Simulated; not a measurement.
# How long does r²SCAN take for Ti2SeS?

The system is a crystal of composition Ti2SeS. A run at the r²SCAN level (8 atoms, 10×6×6 k mesh) needed 4.0 min, on 1 thread of an Intel Xeon at 2.5 GHz (Skylake/Cascade Lake).

Cell: 8 atoms, space group Pmn2_1, edges of 3.385, 6.394 and 6.058 Å, angles of 90°, 16.39 Å³ per atom. Single points with forces and stress, run with an electronic-structure code. Settings: a 10×6×6 k mesh; no spin polarisation. Each one ran with 1 thread of an Intel Xeon at 2.5 GHz (Skylake/Cascade Lake).

| Method | Basis | Gap (eV) | Pressure (GPa) | Largest force (eV/Å) | Wall time | Notes |
| --- | --- | --- | --- | --- | --- | --- |
| PBE | PAW, 420 eV | none | 0.0 | 0.006 | 10 min | also bands on a path, DOS, Bader charges, populations and fields on a grid |
| r²SCAN | PAW, 500 eV | none | −0.7 | 0.164 | 4.0 min |  |

No cost ratio is given, since the runs differ in settings.

The r²SCAN run was launched with `dft run input.yaml --threads 1 --pin off --max-ram 2560MiB --backend cpu --events-out ev --progress --plain --runs-dir out`.

Each time is the wall time of a single run on a host shared with other jobs, which makes it rough. The program was a development build of December 2026, and later builds may differ in speed. Results belong to these settings; their convergence is not shown here.
